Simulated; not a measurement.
# The cost of calculations on CH6GeOS

CH6GeOS (SMILES C[SH]=[GeH][OH]) has 10 atoms, and is taken here as neutral and with spin multiplicity 1. A run at the r²SCAN-D4/def2-SVP level (108 basis functions) finished in 2.4 s, on 2 threads of an Arm Neoverse V1. Every run below took under ten seconds.

Neighbour distances include: Ge–S 2.74 Å, Ge–O 1.81 Å, C–S 1.82 Å, Ge–H 1.71 Å. Single points, run with an electronic-structure code. Each run used 2 threads of an Arm Neoverse V1.
- r²SCAN-D4 (def2-SVP, 108 functions; no search from other starts): 2.4 s; energy −2591.55950 hartree
- HF (STO-3G, 43 functions): 0.22 s; energy −2559.60189 hartree

No cost ratio is given, since the runs differ in settings.

The r²SCAN-D4/def2-SVP run was launched with `dft run input.yaml --threads 2 --pin off --max-ram 4350MiB --events-out events.jsonl --progress --plain --runs-dir runs`.

Each time is the wall time of a single run on a shared host, where other jobs can slow it. The times of the program are those of a development build of December 2026. Unless noted, its times include a search for a lower state from other starts. Results belong to these settings; their convergence is not shown here.
